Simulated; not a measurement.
# Timings for ZrSn31O64: PBE, HSE06 and more

The system is a supercell of composition ZrSn31O64 with a charge of +1 per cell. A run at the HSE06 level (96 atoms, 1×1×1 k mesh) finished in 68 s, on one NVIDIA H100 GPU and 4 threads of an AMD EPYC 7R13 (Zen 3), building on an earlier run.

Cell: 96 atoms, edges of 11.626, 11.626 and 13.654 Å, angles of 54°, 54° and 71.9°, 12.58 Å³ per atom. Single points with forces, computed with an electronic-structure code. Settings: spin-polarised; total moment held. Each one ran with one NVIDIA H100 GPU and 4 threads of an AMD EPYC 7R13 (Zen 3).
- PBE (plane waves to 420 eV with PAW (an earlier set); 2×2×2 shifted mesh; started from an earlier run; also populations, field gradients and analysis of states): 33 s; no gap, largest force 0.056 eV/Å, net moment 1.00 μB
- r²SCAN (plane waves to 500 eV with PAW (an earlier set); 1×1×1 mesh): 6.4 s; gap 0.08 eV, largest force 0.280 eV/Å, net moment 1.00 μB
- HSE06 (plane waves to 420 eV with PAW (an earlier set); 1×1×1 mesh; started from an earlier run; also populations, field gradients and analysis of states): 68 s; gap 0.29 eV, largest force 0.284 eV/Å, net moment 1.00 μB

No ratio to PBE is drawn for r²SCAN or HSE06, since the runs differ in settings. At one k point in this cell, the results of HSE06 may be off.

Each time is the wall time of a single run on a host shared with other jobs, which makes it rough. Other jobs may have used the GPU too. The times of the program are those of a development build of December 2026. With spin, its times can include a search for a lower state. Gaps lie between the cell's highest filled and lowest empty level on the k mesh. Results belong to these settings; their convergence is not shown here.
